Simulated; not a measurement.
# What PBE and CCSD(T) cost for PF5

PF5 has 6 atoms, and is taken here with a charge of −1 and with spin multiplicity 2. A run at the CCSD(T)/def2-SVP level (88 basis functions) needed 29 s, on 1 thread of an Arm Neoverse V1. Every run below took under a minute.

Neighbour distances: P–F 1.64 to 1.68 Å. Single points, run with an electronic-structure code. Settings: def2-SVP (88 functions); unrestricted. Each one ran with 1 thread of an Arm Neoverse V1.

| Method | Energy (hartree) | Correlation energy (hartree) | Wall time | Notes |
| --- | --- | --- | --- | --- |
| PBE | −839.59485 | – | 4.5 s |  |
| SVWN5 | −835.83374 | – | 1.9 s |  |
| r²SCAN | −839.99812 | – | 11 s |  |
| HF | −837.55186 | – | 1.6 s |  |
| B3LYP | −840.22691 | – | 5.4 s |  |
| PBE0-D4 | −839.62742 | – | 5.7 s |  |
| ωB97M-V | −840.07957 | – | 24 s |  |
| B2PLYP | −839.72145 | – | 7.2 s | 10 frozen orbitals |
| MP2 | −838.60241 | −1.05055 | 2.1 s | 10 frozen orbitals |
| RPA@PBE | −839.00194 | −1.51492 | 6.0 s | 10 frozen orbitals |
| CCSD(T) | −838.62864 | −1.07677 | 29 s | 10 frozen orbitals |

No ratio to PBE is drawn for the higher levels, because of different settings or searches for a lower state. MP2 gives 98 % of the correlation energy of CCSD(T).

The CCSD(T) run was launched with `dft run job.yaml --threads 1 --pin off --max-ram 3480MiB --events-out events.jsonl --progress --plain --runs-dir runs`.

Times are wall-clock times, each measured once on a shared host, where other jobs can slow it. The times of the program are those of a development build of December 2026. Unless noted, its times include a search for a lower state from other starts. The results hold for the settings shown, and need not be converged.
